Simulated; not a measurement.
# RhInH6: results and run times by method

The system is a crystal of composition RhInH6. A relaxation of cell and atoms at the r²SCAN+rVV10 level (8 atoms, 6×6×6 k mesh) needed 39 s, on 4 threads of an Intel Xeon at 2.5 GHz (Skylake/Cascade Lake). Every run below took under a minute.

Starting cell: 8 atoms, space group Pm-3, edges of 4.016 Å, angles of 90°, 8.10 Å³ per atom. Relaxation of cell and atoms, run with an electronic-structure code. Further output: fields on a grid. Settings: plane waves to 500 eV with PAW; a 6×6×6 k mesh; no spin polarisation. r²SCAN+rVV10 took 39 s on 4 threads of an Intel Xeon at 2.5 GHz (Skylake/Cascade Lake). Result: relaxed volume 8.49 Å³/atom, no gap.

Starting cell: 8 atoms, space group Pm-3, edges of 4.413 Å, angles of 90°, 10.74 Å³ per atom. Relaxation of cell and atoms, computed with an electronic-structure code. Settings: plane waves to 420 eV with PAW; a 6×6×6 k mesh; no spin polarisation. PBEsol took 28 s on 4 threads of an Intel Xeon at 2.5 GHz (Skylake/Cascade Lake). Result: relaxed volume 8.10 Å³/atom, no gap.

The r²SCAN+rVV10 run was launched with `dft run input.yaml --threads 4 --pin off --max-ram 4608MiB --backend cpu --events-out ev --progress --plain --runs-dir out`.

Times are wall-clock times, each measured once on a host shared with other jobs, which makes it rough. The program was a development build of December 2026, and later builds may differ in speed. Results belong to these settings; their convergence is not shown here.
